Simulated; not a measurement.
What LDA and CCSD(T) cost for CH8AlGaSi

CH8AlGaSi has 12 atoms, and is taken here as neutral and with spin multiplicity 1. A run at the CCSD(T)/def2-TZVPP level (275 basis functions) finished in 5.8 min, on 4 threads of an Arm Neoverse N1.

Neighbour distances include: Ga–Al 2.65 Å, Ga–C 1.93 Å, Si–C 1.85 Å, Al–C 1.99 Å. Single points, run with an electronic-structure code. Hardware for each run: 4 threads of an Arm Neoverse N1.

Method     Basis                       Energy (hartree)  Correlation energy (hartree)  HOMO–LUMO gap (eV)  Dipole (D)  Wall time  Notes
LDA        def2-TZVPP (275 functions)  −2494.01908       –                             3.23                –           2.8 s
BLYP-D4    def2-TZVPP (275 functions)  −2499.74514       –                             3.35                –           4.7 s
B97M-V     def2-TZVPP (275 functions)  −2499.20830       –                             3.79                –           19 s
r²SCAN-D4  def2-TZVPP (275 functions)  −2499.60658       –                             3.88                2.29        12 s       also forces
HSE06-D4   def2-TZVPP (275 functions)  −2499.14088       –                             4.56                –           8.5 s
PBE0-D4    def2-TZVPP (275 functions)  −2499.15808       –                             5.32                –           8.0 s
ωB97X-V    def2-TZVPP (275 functions)  −2499.42432       –                             9.49                –           18 s
PBE-QIDH   def2-TZVPP (275 functions)  −2498.63575       –                             –                   –           14 s       20 frozen orbitals
MP2        def2-QZVPP (526 functions)  −2497.58862       −0.90272                      –                   –           54 s       20 frozen orbitals
RPA@PBE    def2-TZVPP (275 functions)  −2497.67625       −1.12371                      –                   –           11 s       20 frozen orbitals
CCSD(T)    def2-TZVPP (275 functions)  −2497.33177       −0.70441                      –                   –           5.8 min    20 frozen orbitals

On like hardware and at like settings, PBE-QIDH/def2-TZVPP took about 4.9 times as long as LDA/def2-TZVPP, RPA@PBE/def2-TZVPP about 4.0 times and CCSD(T)/def2-TZVPP about 130 times. No ratio to LDA/def2-TZVPP is drawn for r²SCAN-D4/def2-TZVPP or MP2/def2-QZVPP, since the runs differ in settings.

The CCSD(T)/def2-TZVPP run was launched with:
    dft run in.yaml --threads 4 --pin off --events-out ev --progress --plain --max-ram 10444MiB

Each time is the wall time of a single run on a host shared with other jobs, which makes it rough. The program was a development build of December 2026, and later builds may differ in speed. Unless noted, its times include a search for a lower state from other starts. The results hold for the settings shown, and need not be converged.
